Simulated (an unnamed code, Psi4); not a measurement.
# How long does CCSD(T) take for MoSOClF?

MoSOClF (SMILES [O]=[Mo]([F])(=[S])[Cl]) has 5 atoms, and is taken here as neutral and with spin multiplicity 1. A run at the CCSD(T)/def2-TZVPP level (202 basis functions) needed 2.1 min in the unnamed code, on 4 threads of an Arm Neoverse V1.

Neighbour distances: Mo–Cl 2.24 Å, Mo–S 2.09 Å, Mo–F 1.83 Å, Mo–O 1.66 Å. Single points, run with the unnamed code. Settings: core potential. Each run used 4 threads of an Arm Neoverse V1.

| Method | Basis | Energy (hartree) | Correlation energy (hartree) | HOMO–LUMO gap (eV) | Dipole (D) | Wall time | Notes |
| --- | --- | --- | --- | --- | --- | --- | --- |
| LDA | def2-TZVPP (202 functions) | −1097.88510 | – | 2.72 | – | 1.1 s |  |
| revPBE-D4 | def2-TZVPP (202 functions) | −1101.86405 | – | 2.77 | – | 1.8 s |  |
| B97M-V | def2-TZVPP (202 functions) | −1101.71301 | – | 3.11 | – | 7.0 s |  |
| r²SCAN-D4 | def2-TZVPP (202 functions) | −1101.90513 | – | 3.04 | 0.80 | 5.5 s | also forces |
| HSE06-D4 | def2-TZVPP (202 functions) | −1101.47886 | – | 3.89 | – | 2.8 s |  |
| PBE0-D4 | def2-TZVPP (202 functions) | −1101.50085 | – | 4.66 | – | 2.8 s |  |
| r²SCAN0-D4 | def2-TZVPP (202 functions) | −1101.78241 | – | 4.86 | – | 5.5 s |  |
| B2PLYP | def2-TZVPP (202 functions) | −1101.55768 | – | – | – | 6.0 s | 12 frozen orbitals |
| MP2 | def2-QZVPP (335 functions) | −1100.71461 | −1.60306 | – | – | 15 s | 12 frozen orbitals |
| RPA@PBE | def2-TZVPP (202 functions) | −1101.07727 | −2.09346 | – | – | 4.1 s | 12 frozen orbitals |
| CCSD(T) | def2-TZVPP (202 functions) | −1100.56772 | −1.49364 | – | – | 2.1 min | 12 frozen orbitals |

With matching settings and hardware, B2PLYP/def2-TZVPP took about 5.7 times as long as LDA/def2-TZVPP, RPA@PBE/def2-TZVPP about 3.9 times and CCSD(T)/def2-TZVPP about 120 times. No ratio to LDA/def2-TZVPP is drawn for r²SCAN-D4/def2-TZVPP or MP2/def2-QZVPP, since the runs differ in settings.

Another geometry was used too. Neighbour distances: Mo–Cl 2.23 Å, Mo–S 2.09 Å, Mo–F 1.83 Å, Mo–O 1.66 Å. Single points, computed with Psi4 1.11. Settings: density fitting; core potential. Each one ran with 2 threads of an Intel Xeon Platinum 8375C (Ice Lake).

| Method | Basis | Energy (hartree) | Correlation energy (hartree) | HOMO–LUMO gap (eV) | Dipole (D) | Notes |
| --- | --- | --- | --- | --- | --- | --- |
| PBE-D4 | def2-TZVPP (202 functions) | −1101.51830 | – | 2.76 | 0.78 |  |
| r²SCAN-D4 | def2-TZVPP (202 functions) | −1101.90508 | – | 3.04 | 0.80 |  |
| B3LYP-D4 | def2-TZVPP (202 functions) | −1102.03975 | – | 4.23 | 0.85 |  |
| MP2 | def2-QZVPP (335 functions) | −1100.71416 | −1.60269 | – | – | 12 frozen orbitals; density fitting for correlation |
| CCSD(T) | def2-TZVPP (202 functions) | −1100.56875 | −1.49474 | – | – | 12 frozen orbitals; density fitting for correlation |

No ratio to PBE-D4/def2-TZVPP is drawn for the higher levels, since the runs differ in settings.

The CCSD(T)/def2-TZVPP (unnamed code) run was launched with `dft run in.yaml --threads 4 --pin off --events-out ev --progress --plain --max-ram 10444MiB`.

Times are wall-clock times, each measured once on a host shared with other jobs, which makes it rough. The unnamed code was a development build of December 2026, and later builds may differ in speed. Unless noted, its times include a search for a lower state from other starts. The results hold for the settings shown, and need not be converged.
